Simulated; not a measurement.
# Timings for Si32C31Se: PBEsol and HSE06

The system is a supercell of composition Si32C31Se with a charge of −1 per cell. A run at the HSE06 level (64 atoms, 1×1×1 shifted k mesh) finished in 4.8 min, on 7 threads of an Arm Neoverse V2. Every run below took under five minutes.

Cell: 64 atoms, edges of 8.714 Å, angles of 90°, 10.34 Å³ per atom. Single point with forces, populations and analysis of states, run with an electronic-structure code. Settings: plane waves to 420 eV with PAW; a 1×1×1 shifted k mesh; spin-polarised; symmetry off. HSE06 took 4.8 min on 7 threads of an Arm Neoverse V2. Result: largest force 0.131 eV/Å.

At one k point in this cell, the results of HSE06 may be off.

Starting cell: 64 atoms, edges of 8.714 Å, angles of 90°, 10.34 Å³ per atom. Its atoms' positions may differ from those above. Relaxation of the atoms, computed with an electronic-structure code. Further output: populations. Settings: plane waves to 420 eV with PAW; a 1×1×1 shifted k mesh; spin-polarised; symmetry off. PBEsol took 65 s on 7 threads of an Arm Neoverse V2. Result: gap 0.07 eV, net moment 1.00 μB.

The HSE06 run was launched with `dft run in.yaml --threads 7 --pin off --max-ram 13300MiB --runs-dir r --events-out ev --progress --plain`.

Each time is the wall time of a single run on a host shared with other jobs, which makes it rough. The times of the program are those of a development build of December 2026. With spin, its times can include a search for a lower state. Gaps lie between the cell's highest filled and lowest empty level on the k mesh. The 1×1×1 mesh is coarse, and a denser one would cost more. Results belong to these settings; their convergence is not shown here.
